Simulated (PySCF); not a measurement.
# Timings for C3ErN3S3: PBE, B3LYP and more

C3ErN3S3 has 10 atoms, and is taken here as neutral and with spin multiplicity 1. A run at the B3LYP level (171 basis functions) finished in 11 s in PySCF, on 4 threads of an Arm Neoverse V1, building on an earlier run. Every run below took under a minute.

Neighbour distances: Er–N 2.18 Å, C–S 1.58 Å, C–N 1.21 Å. Single points with forces, run with PySCF 2.14.0. Settings: Er lcecp-1-SVP with ECP57, N def2-SVP, C def2-SVP, S def2-SVP (171 functions); density fitting; 11 f electrons in the core, outside the multiplicity; started from an earlier run. Each run used 4 threads of an Arm Neoverse V1.
- PBE: 9.3 s; energy −1510.18684 hartree, HOMO–LUMO gap 2.50 eV
- revPBE: 8.7 s; energy −1510.75594 hartree, HOMO–LUMO gap 2.57 eV
- HF: 6.9 s; energy −1506.95023 hartree, HOMO–LUMO gap 9.20 eV
- B3LYP: 11 s; energy −1511.05673 hartree, HOMO–LUMO gap 3.72 eV

No ratio to PBE is drawn for B3LYP, because of a start from an earlier run.

The B3LYP run was launched with `OMP_NUM_THREADS=4 python run.py`.

Each time is the wall time of a single run on a shared host, where other jobs can slow it. Results belong to these settings; their convergence is not shown here.
